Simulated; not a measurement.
# LiAlOCl at 6 levels of theory: results, times and hardware

LiAlOCl (SMILES [Li][O][Al][Cl]) has 4 atoms, and is taken here as neutral and with spin multiplicity 2. A run at the CCSD(T)/def2-TZVPP level (134 basis functions) took 37 s, on 2 threads of an Arm Neoverse V2. Every run below took under a minute.

Neighbour distances: Al–Cl 2.15 Å, Al–O 1.65 Å, Li–O 1.63 Å. Single points, run with an electronic-structure code. Settings: def2-TZVPP (134 functions); unrestricted. Hardware for each run: 2 threads of an Arm Neoverse V2.

| Method | Energy (hartree) | Correlation energy (hartree) | Wall time | Notes |
| --- | --- | --- | --- | --- |
| PBE-D4 | −785.14255 | – | 2.0 s |  |
| r²SCAN-D4 | −785.47044 | – | 6.0 s |  |
| B3LYP-D4 | −785.61348 | – | 2.9 s |  |
| PBE0-D4 | −785.20019 | – | 2.9 s |  |
| ωB97M-V | −785.49938 | – | 12 s |  |
| CCSD(T) | −784.49443 | −0.56393 | 37 s | 11 frozen orbitals |

No ratio to PBE-D4 is drawn for the higher levels, because of different settings or searches for a lower state.

The CCSD(T) run was launched with `dft run in.yaml --threads 2 --pin off --events-out ev --progress --plain --max-ram 4352MiB`.

Each time is the wall time of a single run on a shared host, where other jobs can slow it. The program was a development build of December 2026, and later builds may differ in speed. Unless noted, its times include a search for a lower state from other starts. Results belong to these settings; their convergence is not shown here.
